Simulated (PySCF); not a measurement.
# Timings for CH8B2GeO: PBE, B3LYP and more

CH8B2GeO (SMILES BCB[O][GeH3]) has 13 atoms, and is taken here as neutral and with spin multiplicity 1. An NMR calculation at the B3LYP/pcSseg-1 level (149 basis functions) finished in 14 s in PySCF, on 1 thread of an Arm Neoverse V2.

Neighbour distances include: Ge–O 1.80 Å, B–O 1.35 Å, B–C 1.54 to 1.59 Å, Ge–H 1.53 to 1.54 Å. NMR calculations, computed with PySCF 2.14.0 (with in-house routines). Settings: pcSseg-1 (149 functions); density fitting. Hardware for each run: 1 thread of an Arm Neoverse V2.
- BLYP: 16 s; mean C shielding 121.2 ppm, mean H shielding 25.89 ppm, HOMO–LUMO gap 4.22 eV
- PBE: 16 s; mean C shielding 123.8 ppm, mean H shielding 25.57 ppm, HOMO–LUMO gap 4.17 eV
- B3LYP: 14 s; mean C shielding 128.5 ppm, mean H shielding 26.05 ppm, HOMO–LUMO gap 6.05 eV
- PBE0: 12 s; mean C shielding 133.0 ppm, mean H shielding 25.83 ppm, HOMO–LUMO gap 6.47 eV
- ωB97X-D: 15 s; mean C shielding 137.2 ppm, mean H shielding 26.11 ppm, HOMO–LUMO gap 10.24 eV

At the same numerical settings on the same kind of machine, PBE0 took about 0.70 times as long as PBE. A ratio under one can come from fewer iterations or a quieter host.

Each time is the wall time of a single run on a host shared with other jobs, which makes it rough. Results belong to these settings; their convergence is not shown here.
